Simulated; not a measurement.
# What PBE and r²SCAN cost for KCaZn4

The system is a crystal of composition KCaZn4. A run at the r²SCAN level (6 atoms, 12×12×4 k mesh) took 48 s, on 1 thread of an Arm Neoverse V1. Every run below took under five minutes.

Cell: 6 atoms, space group P6/mmm, edges of 4.615, 4.615 and 8.416 Å, angles of 90°, 90° and 120°, 25.87 Å³ per atom. Single points with forces and stress, run with an electronic-structure code. Settings: a 12×12×4 k mesh; no spin polarisation. Each run used 1 thread of an Arm Neoverse V1.

| Method | Basis | Gap (eV) | Pressure (GPa) | Largest force (eV/Å) | Wall time | Notes |
| --- | --- | --- | --- | --- | --- | --- |
| PBE | PAW, 420 eV | none | 0.0 | 0.001 | 1.9 min | also bands on a path, DOS, Bader charges, populations and fields on a grid |
| r²SCAN | PAW, 500 eV | none | −1.2 | 0.053 | 48 s |  |

No ratio is drawn from the two times, since the runs differ in settings.

The r²SCAN run was launched with `dft run input.yaml --threads 1 --pin off --max-ram 2560MiB --backend cpu --events-out ev --progress --plain --runs-dir out`.

Times are wall-clock times, each measured once on a shared host, where other jobs can slow it. The times of the program are those of a development build of December 2026. Results belong to these settings; their convergence is not shown here.
